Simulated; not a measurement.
# MgAlH3O2: results and run times by method

MgAlH3O2 has 7 atoms, and is taken here as neutral and with spin multiplicity 1. A run at the CCSD(T)/def2-TZVPP level (178 basis functions) needed 66 s, on 2 threads of an Arm Neoverse V1.

Neighbour distances: Mg–Al 3.00 Å, Al–O 2.18 Å, Mg–O 1.79 Å, O–H 0.95 to 0.96 Å. Single points, computed with an electronic-structure code. Settings: def2-TZVPP (178 functions). Each one ran with 2 threads of an Arm Neoverse V1.
- PBE-D4: 2.3 s; energy −594.43393 hartree
- r²SCAN-D4: 4.1 s; energy −594.71197 hartree
- B3LYP-D4: 2.6 s; energy −594.90336 hartree
- PBE0-D4: 2.7 s; energy −594.46878 hartree, HOMO–LUMO gap 2.66 eV
- ωB97M-V: 10 s; energy −594.77217 hartree
- CCSD(T) (8 frozen orbitals): 66 s; energy −593.89616 hartree, correlation energy −0.81197 hartree

With matching settings and hardware, r²SCAN-D4 took about 1.8 times as long as PBE-D4, ωB97M-V about 4.3 times and CCSD(T) about 28 times.

The CCSD(T) run was launched with `dft run in.yaml --threads 2 --pin off --events-out ev --progress --plain --max-ram 4352MiB`.

Each time is the wall time of a single run on a shared host, where other jobs can slow it. The times of the program are those of a development build of December 2026. Unless noted, its times include a search for a lower state from other starts. Results belong to these settings; their convergence is not shown here.
